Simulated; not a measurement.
# BiAs at 2 levels of theory: results, times and hardware

The system is a crystal of composition BiAs. A run at the r²SCAN level (2 atoms, 12×12×10 k mesh) needed 20 s, on 1 thread of an Intel Xeon at 2.3 GHz. Every run below took under a minute.

Cell: 2 atoms, space group P3m1, edges of 4.057, 4.057 and 4.536 Å, angles of 90°, 90° and 120°, 32.32 Å³ per atom. Single points with forces and stress, run with an electronic-structure code. Settings: a 12×12×10 k mesh; no spin polarisation. Hardware for each run: 1 thread of an Intel Xeon at 2.3 GHz.

| Method | Basis | Gap (eV) | Pressure (GPa) | Largest force (eV/Å) | Wall time | Notes |
| --- | --- | --- | --- | --- | --- | --- |
| PBE | PAW, 420 eV | none | 0.0 | 0.002 | 44 s | also bands on a path, DOS, Bader charges, populations and fields on a grid |
| r²SCAN | PAW, 500 eV | none | −1.2 | 0.279 | 20 s |  |

No cost ratio is given, since the runs differ in settings.

The r²SCAN run was launched with `dft run input.yaml --threads 1 --pin off --max-ram 2560MiB --backend cpu --events-out ev --progress --plain --runs-dir out`.

Times are wall-clock times, each measured once on a host shared with other jobs, which makes it rough. The times of the program are those of a development build of December 2026. The results hold for the settings shown, and need not be converged.
